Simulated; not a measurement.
TlBiO2: results and run times by method

The system is a crystal of composition TlBiO2. A run at the HSE06 level (8 atoms, 4×4×4 k mesh) needed 88 s, on one NVIDIA H100 GPU and 2 threads of an AMD EPYC 7R13 (Zen 3). Every run below took under five minutes.

Cell: 8 atoms, space group I4_1/amd, edges of 6.725 Å, angles of 136°, 136° and 63.9°, 18.08 Å³ per atom. Single points with forces, stress and bands on a path, computed with an electronic-structure code. Settings: no spin polarisation.

Method  Basis        k mesh  Gap (eV)  Pressure (GPa)  Largest force (eV/Å)  Wall time  Hardware
PBE     PAW, 420 eV  8×8×8   none      2.8             0.110                 13 s       2 threads, AMD EPYC 7R13 (Zen 3)
r²SCAN  PAW, 500 eV  8×8×8   none      0.1             0.022                 21 s       2 threads, AMD EPYC 7R13 (Zen 3)
HSE06   PAW, 420 eV  4×4×4   none      −0.4            0.083                 88 s       1 × NVIDIA H100 + 2 threads, AMD EPYC 7R13 (Zen 3)

No ratio to PBE is drawn for r²SCAN or HSE06, since the runs differ in hardware or settings.

Starting cell: 8 atoms, space group I4_1/amd, edges of 6.809 Å, angles of 136.2°, 136.2° and 63.7°, 18.68 Å³ per atom. Relaxation of cell and atoms, computed with an electronic-structure code. Further output: fields on a grid. Settings: plane waves to 500 eV with PAW; a 6×6×6 k mesh; no spin polarisation. r²SCAN took 50 s on 2 threads of an AMD EPYC 7R13 (Zen 3). Result: relaxed volume 18.08 Å³/atom, gap 0.12 eV.

The r²SCAN (relaxation) run was launched with:
    dft run input.yaml --threads 2 --pin off --max-ram 18432MiB --backend cpu --events-out ev --progress --plain --runs-dir out

Times are wall-clock times, each measured once on a shared host, where other jobs can slow it. Other jobs may have used the GPU too. The program was a development build of December 2026, and later builds may differ in speed. Gaps are read on the k mesh, which can miss the band edges. The results hold for the settings shown, and need not be converged.
